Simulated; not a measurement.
Timings for C3H9Al: PBE, PBE0 and more

C3H9Al has 13 atoms, and is taken here as neutral and with spin multiplicity 3, which need not be its ground state. A run at the PBE0-D4/def2-TZVP level (184 basis functions) finished in 2.5 s, on 4 threads of an Intel Xeon 6975P-C (Granite Rapids). Every run below took under ten seconds.

Neighbour distances: Al–C 1.98 Å, C–C 1.54 Å, Al–H 1.60 Å, C–H 1.10 to 1.11 Å. Single points, run with an electronic-structure code. Settings: def2-TZVP (184 functions); unrestricted; no search from other starts. Each run used 4 threads of an Intel Xeon 6975P-C (Granite Rapids).

Method     Energy (hartree)  Wall time  Notes
PBE-D4     −361.73590        1.6 s      started from an earlier run
r²SCAN-D4  −361.93868        2.9 s      started from an earlier run
PBE0-D4    −361.77573        2.5 s

No ratio to PBE-D4 is drawn for r²SCAN-D4 or PBE0-D4, because of different settings or a start from an earlier run.

The PBE0-D4 run was launched with:
    dft run in.yaml --threads 4 --pin off --events-out ev --progress --plain --max-ram 3916MiB

Times are wall-clock times, each measured once on a host shared with other jobs, which makes it rough. The times of the program are those of a development build of December 2026. The results hold for the settings shown, and need not be converged.
